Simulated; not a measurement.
What r²SCAN and PBE0 cost for GeI2F2

GeI2F2 (SMILES [F][Ge]([F])([I])[I]) has 5 atoms, and is taken here as neutral and with spin multiplicity 3, which need not be its ground state. A run at the PBE0/def2-TZVPD level (252 basis functions) took 2.0 min, on 2 threads of an Arm Neoverse V2. Every run below took under five minutes.

Neighbour distances: Ge–I 2.47 Å, Ge–F 1.72 Å. Single point, computed with an electronic-structure code. Settings: def2-TZVPD (252 functions); unrestricted; core potential. PBE0 took 2.0 min on 2 threads of an Arm Neoverse V2. Result: energy −2871.79788 hartree.

Another geometry was used too. Neighbour distances: Ge–I 2.50 Å, Ge–F 1.75 Å. Single point, computed with an electronic-structure code. Settings: def2-SVP (112 functions); unrestricted; no search from other starts; core potential. r²SCAN-D4 took 6.6 s on 2 threads of an Arm Neoverse V2. Result: energy −2871.84183 hartree.

The PBE0/def2-TZVPD run was launched with:
    dft run input.yaml --threads 2 --pin off --max-ram 5220MiB --events-out events.jsonl --progress --plain --runs-dir runs

Times are wall-clock times, each measured once on a host shared with other jobs, which makes it rough. The program was a development build of December 2026, and later builds may differ in speed. Unless noted, its times include a search for a lower state from other starts. Results belong to these settings; their convergence is not shown here.
